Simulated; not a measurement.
# What PBE and PBE-QIDH cost for Ga4N4

Ga4N4 has 8 atoms, and is taken here with a charge of −1 and with spin multiplicity 2. A run at the PBE-QIDH/def2-SVP level (184 basis functions) took 20 s, on 4 threads of an Arm Neoverse V1, building on an earlier run.

Neighbour distances: Ga–N 2.13 to 2.41 Å, N–N 1.29 to 1.34 Å. Single points, run with an electronic-structure code. Settings: no search from other starts. Hardware for each run: 4 threads of an Arm Neoverse V1.

| Method | Basis | Energy (hartree) | Wall time | Notes |
| --- | --- | --- | --- | --- |
| PBE-D4 | def2-SVP (184 functions) | −7915.94518 | 17 s | unrestricted; started from an earlier run |
| B97M-V | ANO-RCC-VTZP (292 functions) | −7992.88557 | 84 s | restricted open-shell |
| PBE0-D4 | def2-SVP (184 functions) | −7916.05651 | 16 s | unrestricted |
| PBE-QIDH | def2-SVP (184 functions) | −7914.55165 | 20 s | 40 frozen orbitals; unrestricted; started from an earlier run |

No ratio to PBE-D4/def2-SVP is drawn for B97M-V/ANO-RCC-VTZP, PBE0-D4/def2-SVP or PBE-QIDH/def2-SVP, because of different settings or a start from an earlier run. The highest filled level lies above zero in at least one run, where the extra charge is then held only by the finite basis.

The PBE-QIDH/def2-SVP run was launched with `dft run in.yaml --threads 4 --pin off --events-out ev --progress --plain --max-ram 4787MiB`.

Each time is the wall time of a single run on a shared host, where other jobs can slow it. The program was a development build of December 2026, and later builds may differ in speed. The results hold for the settings shown, and need not be converged.
